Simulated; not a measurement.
How long does r²SCAN take for C5H3ClO3?

C5H3ClO3 (SMILES O=C1C=C(Cl)C(=O)CO1) has 12 atoms, and is taken here as neutral and with spin multiplicity 1. A run at the r²SCAN-D4/def2-SVP level (145 basis functions) finished in 2.1 s, on 4 threads of an Arm Neoverse V1.

Neighbour distances: C–Cl 1.71 Å, C–O 1.20 to 1.41 Å, C–C 1.34 to 1.51 Å, C–H 1.08 to 1.10 Å. Single points, run with an electronic-structure code. Hardware for each run: 4 threads of an Arm Neoverse V1.

Method     Basis                     Energy (hartree)  Wall time  Notes
r²SCAN-D4  def2-SVP (145 functions)  −877.48749        2.1 s      no search from other starts
HF         STO-3G (52 functions)     −864.81312        0.24 s

No ratio is drawn from the two times, since the runs differ in settings.

The r²SCAN-D4/def2-SVP run was launched with:
    dft run input.yaml --threads 4 --pin off --max-ram 7830MiB --events-out events.jsonl --progress --plain --runs-dir runs

Each time is the wall time of a single run on a host shared with other jobs, which makes it rough. The times of the program are those of a development build of December 2026. Unless noted, its times include a search for a lower state from other starts. Results belong to these settings; their convergence is not shown here.
